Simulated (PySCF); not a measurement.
# The cost of calculations on C8H14Se

C8H14Se (SMILES C=CCC1C[Se]C1(C)C) has 23 atoms, and is taken here as neutral and with spin multiplicity 1. An NMR calculation at the PBE0/pcSseg-1 level (247 basis functions) took 56 s in PySCF, on 1 thread of an Arm Neoverse V1.

Neighbour distances: C–Se 1.98 to 2.04 Å, C–C 1.32 to 1.54 Å, C–H 1.08 to 1.10 Å. NMR calculations, run with PySCF 2.14.0 (with in-house routines). Settings: pcSseg-1 (247 functions); density fitting. Each one ran with 1 thread of an Arm Neoverse V1.
- KT2 (continuum solvent, water): 45 s; mean C shielding 120.2 ppm, mean H shielding 28.55 ppm, HOMO–LUMO gap 3.54 eV
- PBE0: 56 s; mean C shielding 121.3 ppm, mean H shielding 28.80 ppm, HOMO–LUMO gap 5.52 eV

No ratio is drawn from the two times, since the runs differ in settings.

Each time is the wall time of a single run on a host shared with other jobs, which makes it rough. The results hold for the settings shown, and need not be converged.
